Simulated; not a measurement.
# The cost of calculations on Ta24O59

The system is a supercell of composition Ta24O59. A run at the HSE06 level (83 atoms, 1×1×1 k mesh) finished in 3.6 min, on 8 threads of an Arm Neoverse V2, building on an earlier run.

Cell: 83 atoms, edges of 13.272, 13.272 and 10.709 Å, angles of 90°, 90° and 50.9°, 17.63 Å³ per atom. Single points with forces, run with an electronic-structure code. Settings: a 1×1×1 k mesh; no spin polarisation.
- PBEsol (plane waves to 420 eV with PAW (an earlier set); started from an earlier run): 2.3 s on one NVIDIA H100 GPU and 4 threads of an AMD EPYC 7R13 (Zen 3); gap 0.56 eV, largest force 0.022 eV/Å
- r²SCAN (plane waves to 500 eV with PAW (an earlier set)): 2.6 s on one NVIDIA H100 GPU and 4 threads of an AMD EPYC 7R13 (Zen 3); gap 0.84 eV, largest force 0.244 eV/Å
- HSE06 (plane waves to 420 eV with PAW (an earlier set); started from an earlier run; also populations and analysis of states): 3.6 min on 8 threads of an Arm Neoverse V2; gap 1.36 eV, largest force 0.432 eV/Å
- HSE06 (plane waves to 420 eV with PAW (an earlier set); started from an earlier run; also populations and analysis of states): 24 s on one NVIDIA H100 GPU and 4 threads of an AMD EPYC 7R13 (Zen 3); gap 1.36 eV, largest force 0.432 eV/Å

No ratio to PBEsol is drawn for r²SCAN, HSE06 (CPU) or HSE06 (GPU), since the runs differ in hardware or settings. The gap is 0.80 eV wider with HSE06 (CPU) than with PBEsol.

The HSE06 (CPU) run was launched with `dft run input.yaml --threads 8 --pin off --max-ram 19783MiB --backend cpu --events-out ev --progress --plain --runs-dir out`.

Times are wall-clock times, each measured once on a shared host, where other jobs can slow it. Other jobs may have used the GPU too. The times of the program are those of a development build of December 2026. Gaps lie between the cell's highest filled and lowest empty level on the k mesh. Results belong to these settings; their convergence is not shown here.
